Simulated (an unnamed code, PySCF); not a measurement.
Timings for C4H6Si: PBE, CCSD(T) and more

C4H6Si (SMILES C#CC=C[SiH3]) has 11 atoms, and is taken here as neutral and with spin multiplicity 1. A run at the CCSD(T)/def2-TZVPP level (250 basis functions) took 2.1 min in the unnamed code, on 4 threads of an Arm Neoverse V1.

Neighbour distances: Si–C 1.87 Å, C–C 1.20 to 1.42 Å, Si–H 1.49 Å, C–H 1.06 to 1.09 Å. Single points, run with the unnamed code. Hardware for each run: 4 threads of an Arm Neoverse V1.

Method     Basis                       Energy (hartree)  Correlation energy (hartree)  HOMO–LUMO gap (eV)  Dipole (D)  Wall time  Notes
PBE-D4     def2-TZVPP (250 functions)  −445.13798        –                             3.93                0.63        2.6 s      also forces
r²SCAN-D4  def2-TZVPP (250 functions)  −445.37084        –                             4.24                0.63        5.0 s      also forces
PBE0-D4    def2-TZVPP (250 functions)  −445.17997        –                             5.84                –           2.9 s
ωB97M-V    def2-TZVPP (250 functions)  −445.39843        –                             9.98                0.60        12 s       also forces
ωB97X-V    def2-TZVPP (250 functions)  −445.39843        –                             10.18               –           7.5 s
B2PLYP     def2-TZVPP (250 functions)  −445.23402        –                             –                   –           6.0 s      9 frozen orbitals
MP2        def2-QZVPP (478 functions)  −444.68485        −0.79408                      –                   –           24 s       9 frozen orbitals
CCSD(T)    def2-TZVPP (250 functions)  −444.70061        −0.82530                      –                   –           2.1 min    9 frozen orbitals

On like hardware and at like settings, r²SCAN-D4/def2-TZVPP took about 2.0 times as long as PBE-D4/def2-TZVPP, and ωB97M-V/def2-TZVPP about 4.5 times. No ratio to PBE-D4/def2-TZVPP is drawn for the other higher levels, since the runs differ in settings.

Another geometry was used too. Neighbour distances: Si–C 1.88 Å, C–C 1.21 to 1.42 Å, Si–H 1.49 Å, C–H 1.07 to 1.10 Å. NMR calculations, computed with PySCF 2.14.0 (with in-house routines). Settings: pcSseg-2 (271 functions); density fitting. Each one ran with 1 thread of an Arm Neoverse V2.

Method  Mean C shielding (ppm)  Mean H shielding (ppm)  HOMO–LUMO gap (eV)
PBE     61.1                    26.22                   3.86
B3LYP   61.2                    26.53                   5.36

On like hardware and at like settings, B3LYP took about as long as PBE.

The CCSD(T)/def2-TZVPP run was launched with:
    dft run in.yaml --threads 4 --pin off --events-out ev --progress --plain --max-ram 10444MiB

Each time is the wall time of a single run on a shared host, where other jobs can slow it. The times of the unnamed code are those of a development build of December 2026. Unless noted, its times include a search for a lower state from other starts. The results hold for the settings shown, and need not be converged.
